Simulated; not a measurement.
# HfSi47O96 at 3 levels of theory: results, times and hardware

The system is a supercell of composition HfSi47O96 with a charge of −1 per cell. A run at the HSE06 level (144 atoms, 1×1×1 k mesh) finished in 13 min, on 8 threads of an Intel Xeon Platinum 8488C (Sapphire Rapids), building on an earlier run.

Cell: 144 atoms, edges of 11.362, 14.372 and 14.189 Å, angles of 90°, 90° and 108.4°, 15.27 Å³ per atom. Single points with forces, run with an electronic-structure code. Settings: spin-polarised; total moment held. Each run used 8 threads of an Intel Xeon Platinum 8488C (Sapphire Rapids).
- PBE (plane waves to 420 eV with PAW (an earlier set); 2×2×2 shifted mesh; started from an earlier run; also populations, field gradients and analysis of states): 9.5 min; no gap, largest force 0.024 eV/Å, net moment 1.00 μB
- r²SCAN (plane waves to 500 eV with PAW (an earlier set); 1×1×1 mesh): 82 s; gap 0.04 eV, largest force 0.340 eV/Å, net moment 1.00 μB
- HSE06 (plane waves to 420 eV with PAW (an earlier set); 1×1×1 mesh; started from an earlier run; also populations, field gradients and analysis of states): 13 min; gap 0.10 eV, largest force 0.420 eV/Å, net moment 1.00 μB

No ratio to PBE is drawn for r²SCAN or HSE06, since the runs differ in settings. At one k point in this cell, the results of HSE06 may be off.

The HSE06 run was launched with `dft run input.yaml --threads 8 --pin off --max-ram 19783MiB --backend cpu --events-out ev --progress --plain --runs-dir out`.

Each time is the wall time of a single run on a shared host, where other jobs can slow it. The times of the program are those of a development build of December 2026. With spin, its times can include a search for a lower state. Gaps lie between the cell's highest filled and lowest empty level on the k mesh. The results hold for the settings shown, and need not be converged.
